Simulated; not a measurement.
How long does CCSD(T) take for CHOSi?

CHOSi has 4 atoms, and is taken here with a charge of +1 and with spin multiplicity 1. A run at the CCSD(T)/def2-QZVPP level (214 basis functions) took 33 s, on 1 thread of an Arm Neoverse V2.

Neighbour distances: C–O 1.13 Å, Si–H 1.53 Å. No bond of normal length joins CO and SiH, which come within 2.50 Å. Single points, computed with an electronic-structure code.

Method          Basis                       Energy (hartree)  Correlation energy (hartree)  Wall time  Hardware                   Notes
PBE             cc-pVDZ (51 functions)      −402.75012        –                             1.2 s      1 thread, Arm Neoverse V1  unrestricted
r²SCAN          cc-pVDZ (51 functions)      −402.93003        –                             7.0 s      1 thread, Arm Neoverse V1  unrestricted; also forces
HF              cc-pVDZ (51 functions)      −401.92143        –                             1.1 s      1 thread, Arm Neoverse V1  unrestricted
B3LYP           cc-pVDZ (51 functions)      −403.05299        –                             1.6 s      1 thread, Arm Neoverse V1  unrestricted
r²SCAN0         cc-pVDZ (51 functions)      −402.91098        –                             4.9 s      1 thread, Arm Neoverse V1  unrestricted
ωB97M-V         cc-pVDZ (51 functions)      −402.99687        –                             7.5 s      1 thread, Arm Neoverse V1  unrestricted; also forces
B2PLYP          cc-pVDZ (51 functions)      −402.81774        –                             3.0 s      1 thread, Arm Neoverse V1  7 frozen orbitals; unrestricted
MP2             cc-pVDZ (51 functions)      −402.27353        −0.35221                      0.33 s     1 thread, Arm Neoverse V1  no frozen orbitals
RPA@PBE         cc-pVDZ (51 functions)      −402.46806        −0.57591                      2.1 s      1 thread, Arm Neoverse V1  7 frozen orbitals; unrestricted
SC-NEVPT2(8,8)  cc-pVDZ (51 functions)      −402.24104        –                             8.0 s      1 thread, Arm Neoverse V1  frozen core
CCSD(T)         cc-pVDZ (51 functions)      −402.30804        −0.38673                      1.9 s      1 thread, Arm Neoverse V1  7 frozen orbitals; also forces
CCSD(T)         def2-QZVPP (214 functions)  −402.46855        −0.49490                      33 s       1 thread, Arm Neoverse V2  7 frozen orbitals
BCCD(T)         cc-pVDZ (51 functions)      −402.30820        −0.38677                      5.5 s      1 thread, Arm Neoverse V1  7 frozen orbitals; unrestricted
CCSDT(Q)        cc-pVDZ (51 functions)      −402.30996        −0.38864                      16 s       1 thread, Arm Neoverse V1  7 frozen orbitals

With matching settings and hardware, CCSDT(Q)/cc-pVDZ took about 2.0 times as long as SC-NEVPT2(8,8)/cc-pVDZ. No ratio to SC-NEVPT2(8,8)/cc-pVDZ is drawn for CCSD(T)/cc-pVDZ, CCSD(T)/def2-QZVPP or BCCD(T)/cc-pVDZ, since the runs differ in hardware or settings. CCSDT(Q)/cc-pVDZ lies 1.92 millihartree below CCSD(T)/cc-pVDZ.

The CCSD(T)/def2-QZVPP run was launched with:
    dft run in.yaml --threads 1 --pin off --events-out ev --progress --plain --max-ram 2393MiB

Each time is the wall time of a single run on a shared host, where other jobs can slow it. The program was a development build of December 2026, and later builds may differ in speed. Unless noted, its times include a search for a lower state from other starts. Results belong to these settings; their convergence is not shown here.
